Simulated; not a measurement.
# Timings for BeF2: PBE and r²SCAN

The system is a crystal of composition BeF2. A relaxation of cell and atoms at the r²SCAN+rVV10 level (3 atoms, 12×12×4 k mesh) needed 31 s, on 2 threads of an Arm Neoverse V1. Every run below took under a minute.

Starting cell: 3 atoms, space group P-3m1, edges of 2.581, 2.581 and 5.183 Å, angles of 90°, 90° and 120°, 9.97 Å³ per atom. Relaxation of cell and atoms, run with an electronic-structure code. Settings: plane waves to 500 eV with PAW; a 12×12×4 k mesh; no spin polarisation. r²SCAN+rVV10 took 31 s on 2 threads of an Arm Neoverse V1. Result: relaxed volume 8.34 Å³/atom, gap 10.41 eV.

Starting cell: 3 atoms, space group P-3m1, edges of 4.181, 4.181 and 2.998 Å, angles of 90°, 90° and 120°, 15.13 Å³ per atom. Relaxation of cell and atoms, run with an electronic-structure code. Settings: plane waves to 420 eV with PAW; a 6×6×6 k mesh; no spin polarisation. PBE took 32 s on 1 thread of an Intel Xeon 6975P-C (Granite Rapids). Result: relaxed volume 9.85 Å³/atom, gap 9.04 eV.

The r²SCAN+rVV10 run was launched with `dft run input.yaml --threads 2 --pin off --max-ram 2211MiB --backend cpu --events-out ev --progress --plain --runs-dir out`.

Each time is the wall time of a single run on a host shared with other jobs, which makes it rough. The program was a development build of December 2026, and later builds may differ in speed. Gaps are read on the k mesh, which can miss the band edges. Results belong to these settings; their convergence is not shown here.
